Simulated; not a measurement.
# What r²SCAN and CCSD(T) cost for C5H4BF3S

C5H4BF3S (SMILES Bc1cscc1C(F)(F)F) has 14 atoms, and is taken here as neutral and with spin multiplicity 1. A run at the CCSD(T)/def2-SVP level (164 basis functions) took 3.9 min, on 2 threads of an Arm Neoverse V1. Every run below took under five minutes.

Neighbour distances include: C–S 1.72 to 1.73 Å, C–F 1.34 to 1.35 Å, C–C 1.37 to 1.50 Å, B–C 1.54 Å. Single points, computed with an electronic-structure code. Each run used 2 threads of an Arm Neoverse V1.

| Method | Basis | Energy (hartree) | Correlation energy (hartree) | Wall time | Notes |
| --- | --- | --- | --- | --- | --- |
| MP2 | def2-TZVPP (377 functions) | −914.20393 | −1.79440 | 43 s | 14 frozen orbitals |
| CCSD(T) | def2-SVP (164 functions) | −913.16051 | −1.50378 | 3.9 min | 14 frozen orbitals |

No ratio is drawn from the two times, since the runs differ in settings.

Another geometry was used too. Neighbour distances include: C–S 1.71 Å, C–F 1.34 Å, C–C 1.36 to 1.49 Å, B–C 1.54 Å. Single point, computed with an electronic-structure code. Settings: def2-SVP (164 functions); no search from other starts. r²SCAN-D4 took 6.6 s on 2 threads of an Arm Neoverse V1. Result: energy −914.70718 hartree, HOMO–LUMO gap 4.17 eV.

The CCSD(T)/def2-SVP run was launched with `dft run input.yaml --threads 2 --pin off --max-ram 5220MiB --events-out events.jsonl --progress --plain --runs-dir runs`.

Times are wall-clock times, each measured once on a host shared with other jobs, which makes it rough. The times of the program are those of a development build of December 2026. Unless noted, its times include a search for a lower state from other starts. The results hold for the settings shown, and need not be converged.
